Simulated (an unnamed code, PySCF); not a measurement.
# C4H10BNO2 at 3 levels of theory: results, times and hardware

C4H10BNO2 (SMILES NCC1COBOC1) has 18 atoms, and is taken here as neutral and with spin multiplicity 1. A TDDFT calculation at the PBE0/def2-SVPD level (246 basis functions) finished in PySCF.

Neighbour distances include: C–O 1.41 Å, C–N 1.45 Å, B–O 1.35 Å, C–C 1.53 to 1.54 Å. Single points, run with the unnamed code. Hardware for each run: 4 threads of an Arm Neoverse V1.

| Method | Basis | Energy (hartree) | Wall time | Notes |
| --- | --- | --- | --- | --- |
| r²SCAN-D4 | def2-SVP (162 functions) | −388.06730 | 2.3 s | no search from other starts |
| HF | STO-3G (50 functions) | −381.37501 | 0.24 s |  |

No cost ratio is given, since the runs differ in settings.

Another geometry was used too. Neighbour distances include: C–O 1.41 Å, C–N 1.45 Å, B–O 1.35 Å, C–C 1.53 Å. TDDFT calculation with polarisability, computed with PySCF 2.14.0 (with in-house routines). Settings: def2-SVPD (246 functions); density fitting; PBE0 (6 singlets and 2 triplets). Result: lowest singlet excitation 6.35 eV, HOMO–LUMO gap 7.72 eV.

The r²SCAN-D4/def2-SVP run was launched with `dft run input.yaml --threads 4 --pin off --max-ram 7830MiB --events-out events.jsonl --progress --plain --runs-dir runs`.

Each time is the wall time of a single run on a host shared with other jobs, which makes it rough. The times of the unnamed code are those of a development build of December 2026. Unless noted, its times include a search for a lower state from other starts. The results hold for the settings shown, and need not be converged.
